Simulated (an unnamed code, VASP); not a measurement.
NaCu3Se2: results and run times by method

The system is a crystal of composition NaCu3Se2. A relaxation of cell and atoms at the r²SCAN+rVV10 level (6 atoms, 6×6×6 k mesh) needed 54 min in VASP, with 1 MPI rank on an Intel Xeon.

Starting cell: 6 atoms, space group P6/mmm, edges of 5.721, 5.721 and 3.740 Å, angles of 90°, 90° and 120°, 17.67 Å³ per atom. Relaxation of cell and atoms, computed with VASP 6.6.1. Settings: plane waves to 660 eV with PAW (Cu, Na_pv, Se); a 6×6×6 k mesh; no spin polarisation. r²SCAN+rVV10 took 54 min with 1 MPI rank on an Intel Xeon. Result: relaxed volume 18.03 Å³/atom, no gap.

The time of r²SCAN+rVV10 includes a first relaxation with PBE, which took 20 min.

Starting cell: 6 atoms, space group P1, edges of 5.695, 5.648 and 3.716 Å, angles of 88.7°, 90.7° and 119.6°, 17.31 Å³ per atom. Relaxation of cell and atoms, computed with the unnamed code. Settings: plane waves to 420 eV with PAW; a 6×6×6 k mesh; no spin polarisation; PBEsol. Result: relaxed volume 21.84 Å³/atom, gap 0.59 eV.

Each step of the r²SCAN+rVV10 run was launched with:
    mpirun -np 1 vasp_std > vasp.out

Each time is the wall time of a single run on a host shared with other jobs, which makes it rough. The unnamed code was a development build of December 2026. Gaps are read on the k mesh, which can miss the band edges. The results hold for the settings shown, and need not be converged.
